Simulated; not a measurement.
LiGeSi2H4F: results and run times by method

LiGeSi2H4F has 9 atoms, and is taken here as neutral and with spin multiplicity 1. A run at the r²SCAN-D4/def2-SVP level (111 basis functions) took 12 s, on 2 threads of an AMD EPYC (Zen 3).

Neighbour distances include: Ge–Si 2.20 to 2.36 Å, Li–Ge 2.75 Å, Si–F 1.66 Å, Li–Si 2.77 Å. Single points, computed with an electronic-structure code. Each run used 2 threads of an AMD EPYC (Zen 3).

Method     Basis                     Energy (hartree)  Wall time  Notes
r²SCAN-D4  def2-SVP (111 functions)  −2765.05702       12 s       no search from other starts
HF         STO-3G (50 functions)     −2730.60582       2.3 s

No ratio is drawn from the two times, since the runs differ in settings.

The r²SCAN-D4/def2-SVP run was launched with:
    dft run input.yaml --threads 2 --pin off --max-ram 4350MiB --events-out events.jsonl --progress --plain --runs-dir runs

Times are wall-clock times, each measured once on a shared host, where other jobs can slow it. The times of the program are those of a development build of December 2026. Unless noted, its times include a search for a lower state from other starts. Results belong to these settings; their convergence is not shown here.
